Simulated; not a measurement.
# The cost of calculations on GeH5O

GeH5O (SMILES [OH2+][GeH3]) has 7 atoms, and is taken here with a charge of +1 and with spin multiplicity 1. A run at the CCSD(T)/def2-TZVPP level (149 basis functions) took 19 s, on 2 threads of an Arm Neoverse V2. Every run below took under a minute.

Neighbour distances: Ge–O 1.98 Å, Ge–H 1.52 Å, O–H 0.97 Å. Single points, computed with an electronic-structure code. Settings: def2-TZVPP (149 functions). Hardware for each run: 2 threads of an Arm Neoverse V2.

| Method | Energy (hartree) | Correlation energy (hartree) | HOMO–LUMO gap (eV) | Wall time | Notes |
| --- | --- | --- | --- | --- | --- |
| PBE-D4 | −2154.58737 | – | – | 1.0 s |  |
| r²SCAN-D4 | −2154.94234 | – | – | 2.4 s |  |
| B3LYP-D4 | −2155.04884 | – | – | 1.6 s |  |
| PBE0-D4 | −2154.64753 | – | 8.80 | 1.5 s |  |
| ωB97M-V | −2154.83735 | – | – | 4.6 s |  |
| CCSD(T) | −2153.46784 | −0.53795 | – | 19 s | 10 frozen orbitals |

With matching settings and hardware, r²SCAN-D4 took about 2.4 times as long as PBE-D4, ωB97M-V about 4.6 times and CCSD(T) about 19 times.

The CCSD(T) run was launched with `dft run in.yaml --threads 2 --pin off --events-out ev --progress --plain --max-ram 4352MiB`.

Each time is the wall time of a single run on a host shared with other jobs, which makes it rough. The times of the program are those of a development build of December 2026. Unless noted, its times include a search for a lower state from other starts. The results hold for the settings shown, and need not be converged.
